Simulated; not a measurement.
# Timings for NaGaO2: PBE, G₀W₀@PBE and more

The system is a crystal of composition NaGaO2. A run at the G₀W₀@PBE level (4 atoms, 6×6×6 k mesh) took 14 min, on 2 threads of an Arm Neoverse N1.

Cell: 4 atoms, space group R-3m, edges of 5.586 Å, angles of 30.9°, 10.20 Å³ per atom. Single points, computed with an electronic-structure code. Settings: no spin polarisation. Hardware for each run: 2 threads of an Arm Neoverse N1.

| Method | Basis | k mesh | Gap (eV) | Pressure (GPa) | Largest force (eV/Å) | Wall time | Notes |
| --- | --- | --- | --- | --- | --- | --- | --- |
| PBE | PAW, 420 eV | 10×10×10 | 3.38 | 7.2 | 0.333 | 6.5 s | also forces, stress and bands on a path |
| r²SCAN | PAW, 500 eV | 10×10×10 | 4.04 | 0.0 | 0.001 | 15 s | also forces, stress, bands on a path and fields on a grid |
| G₀W₀@PBE | PAW, 420 eV | 6×6×6 | 5.22 | – | – | 14 min | 153 empty bands; screening to 140 eV; contour deformation |

No ratio to PBE is drawn for r²SCAN or G₀W₀@PBE, since the runs differ in settings. The 5.22 eV of G₀W₀@PBE is a quasiparticle gap; its starting point has 3.38 eV.

Starting cell: 4 atoms, space group R-3m, edges of 5.677 Å, angles of 30.9°, 10.69 Å³ per atom. Relaxations of cell and atoms, computed with an electronic-structure code. Settings: an 8×8×8 k mesh; no spin polarisation. Each run used 2 threads of an Arm Neoverse N1.

| Method | Basis | Relaxed volume (Å³/atom) | Gap (eV) | Wall time | Notes |
| --- | --- | --- | --- | --- | --- |
| PBEsol | PAW, 420 eV | 10.30 | 3.23 | 25 s | also fields on a grid |
| r²SCAN | PAW, 500 eV | 10.20 | 4.06 | 33 s |  |

No cost ratio is given, since the runs differ in settings.

The G₀W₀@PBE run was launched with `dft run input.yaml --threads 2 --pin off --max-ram 3686MiB --backend cpu --events-out ev --progress --plain --runs-dir out`.

Each time is the wall time of a single run on a shared host, where other jobs can slow it. The times of the program are those of a development build of December 2026. Gaps are read on the k mesh, which can miss the band edges. The results hold for the settings shown, and need not be converged.
